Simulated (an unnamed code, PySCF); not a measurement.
# Timings for C3H7BF2O2: r²SCAN, CCSD(T) and more

C3H7BF2O2 (SMILES OB(O)CCC(F)F) has 15 atoms, and is taken here as neutral and with spin multiplicity 1. A run at the CCSD(T)/def2-SVP level (147 basis functions) finished in 53 s in the unnamed code, on 4 threads of an Arm Neoverse V1.

Neighbour distances include: C–F 1.36 to 1.37 Å, B–O 1.36 to 1.37 Å, C–C 1.51 to 1.53 Å, B–C 1.58 Å. Single points, computed with the unnamed code. Each run used 4 threads of an Arm Neoverse V1.
- MP2 (def2-TZVPP, 346 functions; 8 frozen orbitals): 9.9 s; energy −492.88965 hartree, correlation energy −1.57788 hartree
- CCSD(T) (def2-SVP, 147 functions; 8 frozen orbitals): 53 s; energy −492.03860 hartree, correlation energy −1.31803 hartree

No ratio is drawn from the two times, since the runs differ in settings.

Another geometry was used too. Neighbour distances include: C–F 1.36 Å, B–O 1.34 to 1.36 Å, C–C 1.52 to 1.53 Å, B–C 1.61 Å. NMR calculation with field gradients, run with PySCF 2.14.0 (with in-house routines). Settings: pcSseg-1 (171 functions); density fitting; PBE0. Result: mean C shielding 129.9 ppm, mean H shielding 28.95 ppm, HOMO–LUMO gap 9.82 eV.

Another geometry was used too. Neighbour distances include: C–F 1.36 Å, B–O 1.35 to 1.36 Å, C–C 1.52 to 1.53 Å, B–C 1.60 Å. Single point, computed with the unnamed code. Settings: def2-SVP (147 functions); no search from other starts. r²SCAN-D4 took 2.0 s on 4 threads of an Arm Neoverse V1. Result: energy −493.01928 hartree.

The CCSD(T)/def2-SVP run was launched with `dft run input.yaml --threads 4 --pin off --max-ram 7830MiB --events-out events.jsonl --progress --plain --runs-dir runs`.

Times are wall-clock times, each measured once on a shared host, where other jobs can slow it. The times of the unnamed code are those of a development build of December 2026. Unless noted, its times include a search for a lower state from other starts. Results belong to these settings; their convergence is not shown here.
